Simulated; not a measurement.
# C4H9GeOP: results and run times by method

C4H9GeOP (SMILES C=C(C)[C](=O)[GeH2][PH2]) has 16 atoms, and is taken here as neutral and with spin multiplicity 1. A run at the CCSD(T)/def2-SVP level (165 basis functions) needed 74 s, on 4 threads of an Arm Neoverse V1. Every run below took under five minutes.

Neighbour distances include: Ge–P 2.35 Å, Ge–C 2.03 Å, C–O 1.21 Å, C–C 1.34 to 1.50 Å. Single points, computed with an electronic-structure code. Each run used 4 threads of an Arm Neoverse V1.

| Method | Basis | Energy (hartree) | Correlation energy (hartree) | Wall time | Notes |
| --- | --- | --- | --- | --- | --- |
| MP2 | def2-TZVPP (371 functions) | −2649.04872 | −1.29811 | 17 s | 19 frozen orbitals |
| CCSD(T) | def2-SVP (165 functions) | −2648.28251 | −1.17733 | 74 s | 19 frozen orbitals |

No cost ratio is given, since the runs differ in settings.

Another geometry was used too. Neighbour distances include: Ge–P 2.31 Å, Ge–C 2.02 Å, C–O 1.21 Å, C–C 1.33 to 1.49 Å. Single point, run with an electronic-structure code. Settings: def2-SVP (165 functions); no search from other starts. r²SCAN-D4 took 3.0 s on 4 threads of an Arm Neoverse V1. Result: energy −2650.68419 hartree.

The CCSD(T)/def2-SVP run was launched with `dft run input.yaml --threads 4 --pin off --max-ram 7830MiB --events-out events.jsonl --progress --plain --runs-dir runs`.

Each time is the wall time of a single run on a host shared with other jobs, which makes it rough. The times of the program are those of a development build of December 2026. Unless noted, its times include a search for a lower state from other starts. Results belong to these settings; their convergence is not shown here.
